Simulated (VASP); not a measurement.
# LuTiO at 2 levels of theory: results, times and hardware

The system is a crystal of composition LuTiO. A run at the r²SCAN level (6 atoms, 5×5×3 k mesh) needed 2.1 min in VASP, with 1 MPI rank on an Intel Xeon 6975P-C (Granite Rapids). Every run below took under five minutes.

Cell: 6 atoms, space group P4/nmm, edges of 3.803, 3.803 and 7.913 Å, angles of 90°, 19.07 Å³ per atom. Single point with forces, stress and fields on a grid, run with VASP 6.6.1. Settings: plane waves to 520 eV with PAW (Lu, O, Ti_sv); a 5×5×3 k mesh; no spin polarisation. revPBE took 1.7 min with 1 MPI rank on an AMD EPYC 7R43 (Zen 3). Result: gap 0.03 eV, pressure 0.6 GPa, largest force 0.154 eV/Å.

Another cell: 6 atoms, space group P4/nmm, edges of 3.754, 3.754 and 7.764 Å, angles of 90°, 18.24 Å³ per atom. Single point with forces and stress, computed with VASP 6.6.1. Settings: plane waves to 520 eV with PAW (Lu, O, Ti_sv); a 5×5×3 k mesh; no spin polarisation. r²SCAN took 2.1 min with 1 MPI rank on an Intel Xeon 6975P-C (Granite Rapids). Result: no gap, pressure 1.0 GPa, largest force 0.258 eV/Å.

The time of r²SCAN includes a first step with PBE, which took 35 s.

Each step of the r²SCAN run was launched with `mpirun -np 1 vasp_std > vasp.out`.

Each time is the wall time of a single run on a host shared with other jobs, which makes it rough. Gaps are read on the k mesh, which can miss the band edges. Results belong to these settings; their convergence is not shown here.
